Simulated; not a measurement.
# Timings for C2H4N2O2: LDA, CCSD(T) and more

C2H4N2O2 (SMILES NC1(O)N=C1O) has 10 atoms, and is taken here as neutral and with spin multiplicity 1. A run at the CCSD(T)/def2-TZVPP level (242 basis functions) took 50 s, on 4 threads of an AMD EPYC 9B45 (Zen 5). Every run below took under a minute.

Neighbour distances include: C–O 1.32 to 1.38 Å, C–N 1.26 to 1.53 Å, C–C 1.42 Å, O–H 0.96 to 0.97 Å. Single points, run with an electronic-structure code. Each one ran with 4 threads of an AMD EPYC 9B45 (Zen 5).

| Method | Basis | Energy (hartree) | Correlation energy (hartree) | HOMO–LUMO gap (eV) | Dipole (D) | Wall time | Notes |
| --- | --- | --- | --- | --- | --- | --- | --- |
| LDA | def2-TZVPP (242 functions) | −336.00583 | – | 4.59 | – | 0.50 s |  |
| BLYP-D4 | def2-TZVPP (242 functions) | −338.58586 | – | 4.71 | – | 0.70 s |  |
| B97M-V | def2-TZVPP (242 functions) | −338.58650 | – | 5.43 | – | 2.3 s |  |
| r²SCAN-D4 | def2-TZVPP (242 functions) | −338.47601 | – | 5.17 | 1.63 | 1.4 s | also forces |
| HSE06-D4 | def2-TZVPP (242 functions) | −338.26721 | – | 6.39 | – | 1.1 s |  |
| PBE0-D4 | def2-TZVPP (242 functions) | −338.28358 | – | 7.18 | – | 0.95 s |  |
| ωB97X-V | def2-TZVPP (242 functions) | −338.54065 | – | 11.65 | – | 2.2 s |  |
| B2PLYP | def2-TZVPP (242 functions) | −338.40276 | – | – | – | 1.9 s | 6 frozen orbitals |
| MP2 | def2-QZVPP (462 functions) | −338.05627 | −1.28440 | – | – | 7.5 s | 6 frozen orbitals |
| RPA@PBE | def2-TZVPP (242 functions) | −338.51351 | −1.82411 | – | – | 1.8 s | 6 frozen orbitals |
| CCSD(T) | def2-TZVPP (242 functions) | −338.01564 | −1.25905 | – | – | 50 s | 6 frozen orbitals |

At the same numerical settings on the same kind of machine, B2PLYP/def2-TZVPP took about 0.80 times as long as B97M-V/def2-TZVPP, RPA@PBE/def2-TZVPP about 0.78 times and CCSD(T)/def2-TZVPP about 21 times. A ratio under one can come from fewer iterations or a quieter host. No ratio to B97M-V/def2-TZVPP is drawn for PBE0-D4/def2-TZVPP or MP2/def2-QZVPP, because of different settings or a very short run.

The CCSD(T)/def2-TZVPP run was launched with `dft run in.yaml --threads 4 --pin off --events-out ev --progress --plain --max-ram 10444MiB`.

Each time is the wall time of a single run on a shared host, where other jobs can slow it. The times of the program are those of a development build of December 2026. Unless noted, its times include a search for a lower state from other starts. Results belong to these settings; their convergence is not shown here.
